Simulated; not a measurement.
# The cost of calculations on PbTe

The system is a periodic cell of composition PbTe. A run at the r²SCAN level (64 atoms, 1×1×1 shifted k mesh) needed 20 s, on one NVIDIA H100 GPU and 4 threads of an AMD EPYC 7R13 (Zen 3).

Cell: 64 atoms, space group P1, edges of 12.880, 12.880 and 12.970 Å, angles of 90°, 33.62 Å³ per atom. Single points with forces, populations and analysis of states, computed with an electronic-structure code. Settings: a 1×1×1 shifted k mesh; no spin polarisation; symmetry off. Each run used one NVIDIA H100 GPU and 4 threads of an AMD EPYC 7R13 (Zen 3).
- PBE (plane waves to 420 eV with PAW; also fields on a grid): 14 s; gap 1.30 eV, largest force 0.747 eV/Å
- r²SCAN (plane waves to 500 eV with PAW): 20 s; gap 1.58 eV, largest force 0.728 eV/Å

No cost ratio is given, since the runs differ in settings. The forces show that the atoms are well away from equilibrium.

The r²SCAN run was launched with `dft run in.yaml --threads 4 --pin off --max-ram 42750MiB --runs-dir r --events-out ev --progress --plain --backend cuda --devices 0, --max-vram 37GiB`.

Times are wall-clock times, each measured once on a shared host, where other jobs can slow it. Other jobs may have used the GPU too. The times of the program are those of a development build of December 2026. Gaps are read on the k mesh, which can miss the band edges. The results hold for the settings shown, and need not be converged.
